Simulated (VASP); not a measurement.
# AcOs2 at 2 levels of theory: results, times and hardware

The system is a crystal of composition AcOs2. A run at the r²SCAN level (3 atoms, 10×10×8 k mesh) took 7.8 min in VASP, with 1 MPI rank on an Intel Xeon.

Cell: 3 atoms, space group P6/mmm, edges of 4.202, 4.202 and 4.745 Å, angles of 90°, 90° and 120°, 24.19 Å³ per atom. Single point with forces and stress, computed with VASP 6.6.1. Settings: plane waves to 600 eV with PAW (Ac, Os); a 6×6×4 k mesh; no spin polarisation. PBEsol took 38 s with 1 MPI rank on an Intel Xeon. Result: no gap, pressure −0.1 GPa.

Another cell: 3 atoms, space group P6/mmm, edges of 4.250, 4.250 and 4.802 Å, angles of 90°, 90° and 120°, 25.03 Å³ per atom. Single point with forces, stress and fields on a grid, computed with VASP 6.6.1. Settings: plane waves to 800 eV with PAW (Ac, Os); a 10×10×8 k mesh; no spin polarisation. r²SCAN took 7.8 min with 1 MPI rank on an Intel Xeon. Result: no gap, pressure −1.6 GPa.

The time of r²SCAN includes a first step with PBE, which took 1.7 min.

Each step of the r²SCAN run was launched with `mpirun -np 1 vasp_std > vasp.out`.

Each time is the wall time of a single run on a host shared with other jobs, which makes it rough. Results belong to these settings; their convergence is not shown here.
